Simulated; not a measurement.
# What r²SCAN and HSE06 cost for Si12C12H

The system is a supercell of composition Si12C12H. A run at the HSE06 level (25 atoms, 1×1×1 shifted k mesh) took 7.2 s, on one NVIDIA H100 GPU and 4 threads of an AMD EPYC 7R13 (Zen 3). Every run below took under a minute.

Cell: 25 atoms, edges of 6.162, 6.162 and 9.242 Å, angles of 60°, 9.92 Å³ per atom. Single points with forces, populations and analysis of states, computed with an electronic-structure code. Settings: a 1×1×1 shifted k mesh; spin-polarised; symmetry off.
- r²SCAN (plane waves to 500 eV with PAW): 14 s on 4 threads of an AMD EPYC 7R13 (Zen 3); gap 0.88 eV, largest force 0.082 eV/Å, net moment 1.00 μB
- HSE06 (plane waves to 420 eV with PAW): 7.2 s on one NVIDIA H100 GPU and 4 threads of an AMD EPYC 7R13 (Zen 3); largest force 0.068 eV/Å

No ratio is drawn from the two times, since the runs differ in hardware and settings. At one k point in this cell, the results of HSE06 may be off.

The HSE06 run was launched with `dft run in.yaml --threads 4 --pin off --max-ram 42750MiB --runs-dir r --events-out ev --progress --plain --backend cuda --devices 0, --max-vram 37GiB`.

Times are wall-clock times, each measured once on a shared host, where other jobs can slow it. Other jobs may have used the GPU too. The program was a development build of December 2026, and later builds may differ in speed. With spin, its times can include a search for a lower state. Gaps lie between the cell's highest filled and lowest empty level on the k mesh. The 1×1×1 mesh is coarse, and a denser one would cost more. The results hold for the settings shown, and need not be converged.
